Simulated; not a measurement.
# SbHF: results and run times by method

SbHF has 3 atoms, and is taken here with a charge of −1 and with spin multiplicity 1. A run at the r²SCAN-D4/def2-SVPD level (63 basis functions) took 2.9 s, on 1 thread of an Intel Xeon at 2.5 GHz (Skylake/Cascade Lake).

Neighbour distances: Sb–F 2.23 Å. No bond of normal length joins SbF and H, which come within 2.16 Å. Single points, computed with an electronic-structure code. Hardware for each run: 1 thread of an Intel Xeon at 2.5 GHz (Skylake/Cascade Lake).
- r²SCAN-D4 (def2-SVPD, 63 functions; no search from other starts; core potential): 2.9 s; energy −340.67507 hartree
- HF (STO-3G, 33 functions): 1.1 s; energy −6349.70622 hartree

No ratio is drawn from the two times, since the runs differ in settings.

The r²SCAN-D4/def2-SVPD run was launched with `dft run input.yaml --threads 1 --pin off --max-ram 2610MiB --events-out events.jsonl --progress --plain --runs-dir runs`.

Times are wall-clock times, each measured once on a host shared with other jobs, which makes it rough. The program was a development build of December 2026, and later builds may differ in speed. Unless noted, its times include a search for a lower state from other starts. Results belong to these settings; their convergence is not shown here.
